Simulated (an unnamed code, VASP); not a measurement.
The cost of calculations on CaO

The system is a crystal of composition CaO.

Cell: 2 atoms, space group Fm-3m, edges of 3.391 Å, angles of 60°, 13.78 Å³ per atom. Single points, computed with the unnamed code. Settings: no spin polarisation.

Method     Basis                                k mesh  Gap (eV)  Pressure (GPa)  Correlation energy (eV/atom)  Wall time  Hardware                                            Notes
PBE        PAW, 420 eV                          6×6×6   3.65      2.5             –                             0.47 s     4 threads, Arm Neoverse N1                          also forces and stress
r²SCAN     PAW, 500 eV                          6×6×6   4.20      0.0             –                             1.1 s      4 threads, Arm Neoverse N1                          also forces, stress and fields on a grid
HF         PAW, 420 eV                          6×6×6   13.98     4.9             –                             23 s       1 thread, Intel Xeon 6975P-C (Granite Rapids)       also forces, stress and bands on a path
HSE06      PAW, 420 eV                          6×6×6   5.31      0.2             –                             22 s       1 thread, Intel Xeon 6975P-C (Granite Rapids)       also forces, stress, bands on a path and fields on a grid
PBE0       PAW, 420 eV                          6×6×6   6.05      0.1             –                             20 s       1 thread, Intel Xeon 6975P-C (Granite Rapids)       also forces, stress and bands on a path
RPA@PBE    norm-conserving potentials, 1240 eV  6×6×6   –         –               −14.581                       16 min     1 × NVIDIA H100 + 2 threads, AMD EPYC 7R13 (Zen 3)  response to 480 eV, extrapolated
G₀W₀@LDA   PAW, 420 eV                          4×4×4   5.85      –               –                             6.3 s      2 threads, Arm Neoverse N1                          103 empty bands; screening to 140 eV; contour deformation
G₀W₀@PBE   PAW, 420 eV                          6×6×6   6.03      –               –                             70 s       1 × NVIDIA H100 + 2 threads, AMD EPYC 7R13 (Zen 3)  375 empty bands; screening to 300 eV; contour deformation
G₀W₀@PBE0  PAW, 420 eV                          6×6×6   6.91      –               –                             94 s       1 × NVIDIA H100 + 2 threads, AMD EPYC 7R13 (Zen 3)  204 empty bands; screening to 220 eV; contour deformation

On like hardware and at like settings, PBE0 took about 0.86 times as long as HF. A ratio under one can come from fewer iterations or a quieter host. No ratio to HF is drawn for the other higher levels, since the runs differ in hardware or settings. The gap is 1.66 eV wider with HSE06 than with PBE. The 5.85 eV of G₀W₀@LDA is a quasiparticle gap; its starting point has 3.47 eV.

Another cell: 2 atoms, space group Fm-3m, edges of 3.399 Å, angles of 60°, 13.89 Å³ per atom. Single points, run with VASP 6.6.1. Settings: no spin polarisation.

Method        Basis                         k mesh  Gap (eV)  Lowest direct exciton (eV)  Pressure (GPa)  Hardware                                                Notes
PBE           PAW (Ca_sv, O), 520 eV        6×6×6   3.64      –                           2.2             1 MPI rank, Intel Xeon Platinum 8259CL (Cascade Lake)
r²SCAN        PAW (Ca_sv, O), 520 eV        6×6×6   4.19      –                           0.1             1 MPI rank, Intel Xeon Platinum 8375C (Ice Lake)
HF            PAW (Ca_sv, O), 520 eV        5×5×5   14.25     –                           4.7             1 MPI rank, Intel Xeon 6975P-C (Granite Rapids)
r²SCAN0       PAW (Ca_sv, O), 520 eV        6×6×6   6.42      –                           −1.1            1 MPI rank, Intel Xeon Platinum 8259CL (Cascade Lake)
G₀W₀@PBE      PAW (Ca_sv_GW, O_GW), 500 eV  6×6×6   5.77      –                           –               1 MPI rank, AMD EPYC (Zen 5)                            90 bands; screening to 120 eV; PRECFOCK = Fast
G₀W₀+BSE@PBE  PAW (Ca_sv_GW, O_GW), 420 eV  8×8×8   5.84      5.75                        –               4 MPI ranks, Intel Xeon Platinum 8259CL (Cascade Lake)  108 bands; screening to 160 eV; BSE over 3 filled and 8 empty bands; PRECFOCK = Fast in GW

The gap is 2.78 eV wider with r²SCAN0 than with PBE. The 5.77 eV of G₀W₀@PBE is a quasiparticle gap; its starting point has 3.66 eV. The exciton of G₀W₀+BSE@PBE is to be compared with that run's direct quasiparticle gap of 6.27 eV.

The starting cell is the same as just above. Relaxations of cell and atoms, run with the unnamed code. Settings: no spin polarisation.

Method  Basis        k mesh    Relaxed volume (Å³/atom)  Gap (eV)  Wall time  Hardware
PBE     PAW, 420 eV  10×10×10  14.09                     3.66      2.9 s      2 threads, Arm Neoverse V1
r²SCAN  PAW, 500 eV  8×8×8     13.78                     4.20      5.8 s      1 thread, AMD EPYC 7R13 (Zen 3)
HSE06   PAW, 420 eV  5×5×5     13.81                     5.51      18 s       2 threads, Arm Neoverse V1

No ratio to PBE is drawn for r²SCAN or HSE06, since the runs differ in hardware or settings.

Each step of the G₀W₀+BSE@PBE run was launched with:
    mpirun -np 4 vasp_std > vasp.out

Each time is the wall time of a single run on a shared host, where other jobs can slow it. Other jobs may have used the GPU too. The times of the unnamed code are those of a development build of December 2026. Gaps are read on the k mesh, which can miss the band edges. The results hold for the settings shown, and need not be converged.
